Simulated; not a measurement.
# C6H10NO: results and run times by method

C6H10NO (SMILES CCC[n+]1ccoc1) has 18 atoms, and is taken here with a charge of +1 and with spin multiplicity 1. A run at the r²SCAN-D4/def2-SVP level (162 basis functions) finished in 2.2 s, on 4 threads of an Arm Neoverse V2.

Neighbour distances: C–O 1.30 to 1.34 Å, C–N 1.32 to 1.44 Å, C–C 1.36 to 1.54 Å, C–H 1.07 to 1.09 Å. Single points, computed with an electronic-structure code. Hardware for each run: 4 threads of an Arm Neoverse V2.

| Method | Basis | Energy (hartree) | Wall time | Notes |
| --- | --- | --- | --- | --- |
| r²SCAN-D4 | def2-SVP (162 functions) | −363.89542 | 2.2 s | no search from other starts |
| HF | STO-3G (50 functions) | −357.68095 | 0.20 s |  |

No cost ratio is given, since the runs differ in settings.

The r²SCAN-D4/def2-SVP run was launched with `dft run input.yaml --threads 4 --pin off --max-ram 7830MiB --events-out events.jsonl --progress --plain --runs-dir runs`.

Times are wall-clock times, each measured once on a shared host, where other jobs can slow it. The program was a development build of December 2026, and later builds may differ in speed. Unless noted, its times include a search for a lower state from other starts. Results belong to these settings; their convergence is not shown here.
